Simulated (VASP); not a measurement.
The cost of calculations on PbSn3Se4

The system is a crystal of composition PbSn3Se4. A run at the r²SCAN level (8 atoms, 6×6×6 k mesh) finished in 23 min in VASP, with 1 MPI rank on an AMD EPYC (Zen 5).

Cell: 8 atoms, space group I4/mmm, edges of 7.423 Å, angles of 131.8°, 131.8° and 70.6°, 27.84 Å³ per atom. Single points with forces and stress, computed with VASP 6.6.1. Settings: plane waves to 520 eV with PAW (Pb_d, Se, Sn_d); a 6×6×6 k mesh; no spin polarisation.

Method  Gap (eV)  Pressure (GPa)  Wall time  Hardware                                         Notes
PBE     0.22      1.0             5.3 min    1 MPI rank, Intel Xeon 6975P-C (Granite Rapids)  also fields on a grid
r²SCAN  0.05      0.0             23 min     1 MPI rank, AMD EPYC (Zen 5)

No ratio is drawn from the two times, since the runs differ in hardware and settings. The gap is 0.17 eV narrower with r²SCAN than with PBE. The time of r²SCAN includes a first step with PBE, which took 5.0 min. A busy host probably lengthened the run of PBE.

Each step of the r²SCAN run was launched with:
    mpirun -np 1 vasp_std > vasp.out

Times are wall-clock times, each measured once on a shared host, where other jobs can slow it. Gaps are read on the k mesh, which can miss the band edges. The results hold for the settings shown, and need not be converged.
